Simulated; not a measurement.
# What HF and r²SCAN cost for C6H4ClNO

C6H4ClNO (SMILES N#CC1=COCC=C1Cl) has 13 atoms, and is taken here as neutral and with spin multiplicity 1. A run at the r²SCAN-D4/def2-SVP level (150 basis functions) took 2.1 s, on 4 threads of an Arm Neoverse V1. Every run below took under ten seconds.

Neighbour distances include: C–Cl 1.72 Å, C–O 1.33 to 1.43 Å, C–N 1.15 Å, C–C 1.33 to 1.50 Å. Single points, computed with an electronic-structure code. Hardware for each run: 4 threads of an Arm Neoverse V1.

| Method | Basis | Energy (hartree) | Wall time | Notes |
| --- | --- | --- | --- | --- |
| r²SCAN-D4 | def2-SVP (150 functions) | −820.51337 | 2.1 s | no search from other starts |
| HF | STO-3G (53 functions) | −808.84805 | 0.24 s |  |

No ratio is drawn from the two times, since the runs differ in settings.

The r²SCAN-D4/def2-SVP run was launched with `dft run input.yaml --threads 4 --pin off --max-ram 7830MiB --events-out events.jsonl --progress --plain --runs-dir runs`.

Times are wall-clock times, each measured once on a shared host, where other jobs can slow it. The times of the program are those of a development build of December 2026. Unless noted, its times include a search for a lower state from other starts. The results hold for the settings shown, and need not be converged.
